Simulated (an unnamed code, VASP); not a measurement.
# Pt2CdAs2: results and run times by method

The system is a crystal of composition Pt2CdAs2. A relaxation of cell and atoms at the r²SCAN+rVV10 level (10 atoms, 6×6×4 k mesh) finished in 5.0 min in the unnamed code, on 4 threads of an Arm Neoverse V2.

Starting cell: 10 atoms, space group C2/m, edges of 5.331, 5.331 and 7.568 Å, angles of 97.6°, 97.6° and 121.8°, 17.57 Å³ per atom. Relaxation of cell and atoms, run with the unnamed code. Settings: plane waves to 500 eV with PAW; a 6×6×4 k mesh; no spin polarisation. r²SCAN+rVV10 took 5.0 min on 4 threads of an Arm Neoverse V2. Result: relaxed volume 18.01 Å³/atom, no gap.

The cell is the same as at the start above. Single point with forces, stress and fields on a grid, computed with VASP 6.6.1. Settings: plane waves to 500 eV with PAW (As, Cd, Pt); a 4×4×4 k mesh; no spin polarisation; PBEsol. Result: no gap, pressure 0.4 GPa, largest force 0.054 eV/Å.

The r²SCAN+rVV10 run was launched with `dft run input.yaml --threads 4 --pin off --max-ram 4608MiB --backend cpu --events-out ev --progress --plain --runs-dir out`.

Times are wall-clock times, each measured once on a host shared with other jobs, which makes it rough. The times of the unnamed code are those of a development build of December 2026. Results belong to these settings; their convergence is not shown here.
